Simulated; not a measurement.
# What HF and r²SCAN cost for C3H6Li

C3H6Li has 10 atoms, and is taken here with a charge of +1 and with spin multiplicity 1. A run at the r²SCAN-D4/def2-SVP level (81 basis functions) finished in 2.1 s, on 1 thread of an Arm Neoverse V1. Every run below took under ten seconds.

Neighbour distances: C–C 1.20 Å, Li–C 2.30 to 2.35 Å, C–H 1.06 to 1.09 Å. Single points, computed with an electronic-structure code. Each run used 1 thread of an Arm Neoverse V1.
- r²SCAN-D4 (def2-SVP, 81 functions; no search from other starts): 2.1 s; energy −124.99001 hartree
- HF (STO-3G, 26 functions): 0.12 s; energy −122.79978 hartree

No cost ratio is given, since the runs differ in settings.

The r²SCAN-D4/def2-SVP run was launched with `dft run input.yaml --threads 1 --pin off --max-ram 2610MiB --events-out events.jsonl --progress --plain --runs-dir runs`.

Each time is the wall time of a single run on a host shared with other jobs, which makes it rough. The program was a development build of December 2026, and later builds may differ in speed. Unless noted, its times include a search for a lower state from other starts. The results hold for the settings shown, and need not be converged.
